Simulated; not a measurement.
# Timings for Eu2CdSn: PBE and r²SCAN

The system is a crystal of composition Eu2CdSn. A relaxation of cell and atoms at the r²SCAN level (4 atoms, 10×10×10 k mesh) took 84 s, on 1 thread of an AMD EPYC 9R45 (Zen 5). Every run below took under five minutes.

Starting cell: 4 atoms, space group Fm-3m, edges of 5.564 Å, angles of 60°, 30.44 Å³ per atom. Relaxations of cell and atoms, computed with an electronic-structure code. Further output: populations. Settings: a 10×10×10 k mesh; spin-polarised.

| Method | Basis | Relaxed volume (Å³/atom) | Gap (eV) | Net moment (μB) | Wall time | Hardware |
| --- | --- | --- | --- | --- | --- | --- |
| PBE | PAW, 420 eV | 30.36 | none | 14.08 | 2.2 min | 1 thread, Arm Neoverse V1 |
| r²SCAN | PAW, 500 eV | 30.12 | none | 14.09 | 84 s | 1 thread, AMD EPYC 9R45 (Zen 5) |

No cost ratio is given, since the runs differ in hardware and settings.

The r²SCAN run was launched with `dft run input.yaml --threads 1 --pin off --max-ram 2560MiB --backend cpu --events-out ev --progress --plain --runs-dir out`.

Each time is the wall time of a single run on a host shared with other jobs, which makes it rough. The times of the program are those of a development build of December 2026. With spin, its times can include a search for a lower state. Some runs may not have reached the lowest state. The results hold for the settings shown, and need not be converged.
